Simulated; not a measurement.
# Timings for SiNH2OF2: LDA, CCSD(T) and more

SiNH2OF2 (SMILES N[Si]([O])(F)F) has 7 atoms, and is taken here as neutral and with spin multiplicity 2. A run at the CCSD(T)/def2-TZVPP level (194 basis functions) needed 4.5 min, on 4 threads of an Arm Neoverse V1. Every run below took under five minutes.

Neighbour distances: Si–F 1.58 Å, Si–O 1.61 Å, Si–N 1.70 Å, N–H 1.01 Å. Single points, computed with an electronic-structure code. Settings: unrestricted. Hardware for each run: 4 threads of an Arm Neoverse V1.

| Method | Basis | Energy (hartree) | Correlation energy (hartree) | Dipole (D) | Wall time | Notes |
| --- | --- | --- | --- | --- | --- | --- |
| LDA | def2-TZVPP (194 functions) | −617.26198 | – | – | 1.6 s |  |
| BLYP-D4 | def2-TZVPP (194 functions) | −620.64377 | – | – | 3.2 s |  |
| B97M-V | def2-TZVPP (194 functions) | −620.49232 | – | – | 11 s |  |
| r²SCAN-D4 | def2-TZVPP (194 functions) | −620.50368 | – | 3.38 | 7.0 s | also forces |
| BHLYP-D4 | def2-TZVPP (194 functions) | −620.54193 | – | – | 8.5 s |  |
| HSE06-D4 | def2-TZVPP (194 functions) | −620.19417 | – | – | 5.5 s |  |
| PBE0-D4 | def2-TZVPP (194 functions) | −620.21454 | – | – | 6.0 s |  |
| PBE-QIDH | def2-TZVPP (194 functions) | −620.08478 | – | – | 8.0 s | 9 frozen orbitals |
| MP2 | def2-QZVPP (358 functions) | −619.75364 | −1.09538 | – | 40 s | 9 frozen orbitals |
| RPA@PBE | def2-TZVPP (194 functions) | −620.13099 | −1.59470 | – | 7.0 s | 9 frozen orbitals |
| CCSD(T) | def2-TZVPP (194 functions) | −619.69247 | −1.06014 | – | 4.5 min | 9 frozen orbitals |

No ratio to LDA/def2-TZVPP is drawn for the higher levels, because of different settings or searches for a lower state.

The CCSD(T)/def2-TZVPP run was launched with `dft run in.yaml --threads 4 --pin off --events-out ev --progress --plain --max-ram 10444MiB`.

Each time is the wall time of a single run on a shared host, where other jobs can slow it. The times of the program are those of a development build of December 2026. Unless noted, its times include a search for a lower state from other starts. Results belong to these settings; their convergence is not shown here.
